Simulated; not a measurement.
# Pt7Cu at 3 levels of theory: results, times and hardware

The system is a crystal of composition Pt7Cu. A relaxation of cell and atoms at the r²SCAN level (8 atoms, 7×7×7 k mesh) took 41 s, on 2 threads of an Intel Xeon Platinum 8488C (Sapphire Rapids). Every run below took under a minute.

Starting cell: 8 atoms, space group Fm-3m, edges of 5.509 Å, angles of 60°, 14.78 Å³ per atom. Relaxations of cell and atoms, computed with an electronic-structure code. Settings: a 7×7×7 k mesh; no spin polarisation. Hardware for each run: 2 threads of an Intel Xeon Platinum 8488C (Sapphire Rapids).

| Method | Basis | Relaxed volume (Å³/atom) | Gap (eV) | Wall time |
| --- | --- | --- | --- | --- |
| LDA | PAW, 420 eV | 14.34 | none | 30 s |
| PBE | PAW, 420 eV | 15.24 | none | 33 s |
| r²SCAN | PAW, 500 eV | 14.88 | none | 41 s |

No ratio to PBE is drawn for r²SCAN, since the runs differ in settings.

The r²SCAN run was launched with `dft run input.yaml --threads 2 --pin off --max-ram 5632MiB --backend cpu --events-out ev --progress --plain --runs-dir out`.

Each time is the wall time of a single run on a shared host, where other jobs can slow it. The program was a development build of December 2026, and later builds may differ in speed. Results belong to these settings; their convergence is not shown here.
